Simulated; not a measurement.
# AuIn3 at 2 levels of theory: results, times and hardware

The system is a crystal of composition AuIn3. A run at the r²SCAN level (4 atoms, 14×14×14 k mesh) needed 33 s, on 1 thread of an AMD EPYC 9R45 (Zen 5). Every run below took under five minutes.

Starting cell: 4 atoms, space group I4/mmm, edges of 5.803 Å, angles of 134.6°, 134.6° and 66.1°, 24.34 Å³ per atom. Relaxation of cell and atoms, computed with an electronic-structure code. Settings: plane waves to 420 eV with PAW; a 14×14×14 k mesh; no spin polarisation. PBE took 2.9 min on 1 thread of an Arm Neoverse V2. Result: relaxed volume 24.33 Å³/atom, no gap.

Another cell: 4 atoms, space group I4/mmm, edges of 5.623 Å, angles of 134.6°, 134.6° and 66.1°, 22.15 Å³ per atom. Single point with forces and stress, run with an electronic-structure code. Settings: plane waves to 500 eV with PAW; a 14×14×14 k mesh; no spin polarisation. r²SCAN took 33 s on 1 thread of an AMD EPYC 9R45 (Zen 5). Result: no gap, pressure 2.6 GPa.

The r²SCAN run was launched with `dft run input.yaml --threads 1 --pin off --max-ram 2560MiB --backend cpu --events-out ev --progress --plain --runs-dir out`.

Each time is the wall time of a single run on a shared host, where other jobs can slow it. The program was a development build of December 2026, and later builds may differ in speed. Results belong to these settings; their convergence is not shown here.
